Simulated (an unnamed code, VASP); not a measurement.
Timings for GeSi3C4: PBEsol and HSE06

The system is a periodic cell of composition GeSi3C4. A run at the HSE06+SOC level (64 atoms, 1×1×1 k mesh) finished in 21 min in the unnamed code, on 7 threads of an Arm Neoverse V2.

Cell: 64 atoms, space group P1, edges of 8.817 Å, angles of 90°, 10.71 Å³ per atom. Single point with forces, populations and analysis of states, computed with the unnamed code. Settings: plane waves to 420 eV with PAW; a 1×1×1 k mesh; noncollinear spin. HSE06+SOC took 21 min on 7 threads of an Arm Neoverse V2. Result: largest force 0.149 eV/Å.

At one k point in this cell, the results of HSE06+SOC may be off.

The cell is the same as above. Single point with forces and stress, run with VASP 6.6.1. Settings: plane waves to 600 eV with PAW (C, Ge_d, Si); a 1×1×1 shifted k mesh; no spin polarisation; symmetry off; PBEsol. Result: gap 2.36 eV, pressure 0.1 GPa, largest force 0.145 eV/Å.

A busy host probably lengthened the run of PBEsol.

The HSE06+SOC run was launched with:
    dft run in.yaml --threads 7 --pin off --max-ram 13300MiB --runs-dir r --events-out ev --progress --plain

Each time is the wall time of a single run on a shared host, where other jobs can slow it. The unnamed code was a development build of December 2026, and later builds may differ in speed. With spin, its times can include a search for a lower state. Gaps are read on the k mesh, which can miss the band edges. The 1×1×1 mesh is coarse, and a denser one would cost more. The results hold for the settings shown, and need not be converged.
